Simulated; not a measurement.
# C5H4N2O: results and run times by method

C5H4N2O (SMILES N#CC1=NCOC=C1) has 12 atoms, and is taken here as neutral and with spin multiplicity 1. A run at the r²SCAN-D4/def2-SVP level (132 basis functions) took 1.3 s, on 4 threads of an Arm Neoverse V2. Every run below took under ten seconds.

Neighbour distances: C–O 1.33 to 1.45 Å, C–N 1.14 to 1.41 Å, C–C 1.34 to 1.45 Å, C–H 1.07 to 1.10 Å. Single points, computed with an electronic-structure code. Each run used 4 threads of an Arm Neoverse V2.
- r²SCAN-D4 (def2-SVP, 132 functions; no search from other starts): 1.3 s; energy −377.10450 hartree
- HF (STO-3G, 44 functions): 0.14 s; energy −370.59382 hartree

No ratio is drawn from the two times, since the runs differ in settings.

The r²SCAN-D4/def2-SVP run was launched with `dft run input.yaml --threads 4 --pin off --max-ram 7830MiB --events-out events.jsonl --progress --plain --runs-dir runs`.

Each time is the wall time of a single run on a shared host, where other jobs can slow it. The times of the program are those of a development build of December 2026. Unless noted, its times include a search for a lower state from other starts. The results hold for the settings shown, and need not be converged.
